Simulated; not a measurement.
# How long does r²SCAN take for CHBZn?

CHBZn has 4 atoms, and is taken here as neutral and with spin multiplicity 1. A run at the r²SCAN-D4/def2-SVP level (64 basis functions) took 2.1 s, on 1 thread of an Arm Neoverse V2. Every run below took under ten seconds.

Neighbour distances: Zn–C 1.84 Å, B–C 1.33 Å, B–H 1.14 Å. Single points, run with an electronic-structure code. Hardware for each run: 1 thread of an Arm Neoverse V2.
- r²SCAN-D4 (def2-SVP, 64 functions; no search from other starts): 2.1 s; energy −1842.39861 hartree
- HF (STO-3G, 29 functions): 0.46 s; energy −1819.54070 hartree

No cost ratio is given, since the runs differ in settings.

The r²SCAN-D4/def2-SVP run was launched with `dft run input.yaml --threads 1 --pin off --max-ram 2610MiB --events-out events.jsonl --progress --plain --runs-dir runs`.

Each time is the wall time of a single run on a shared host, where other jobs can slow it. The program was a development build of December 2026, and later builds may differ in speed. Unless noted, its times include a search for a lower state from other starts. Results belong to these settings; their convergence is not shown here.
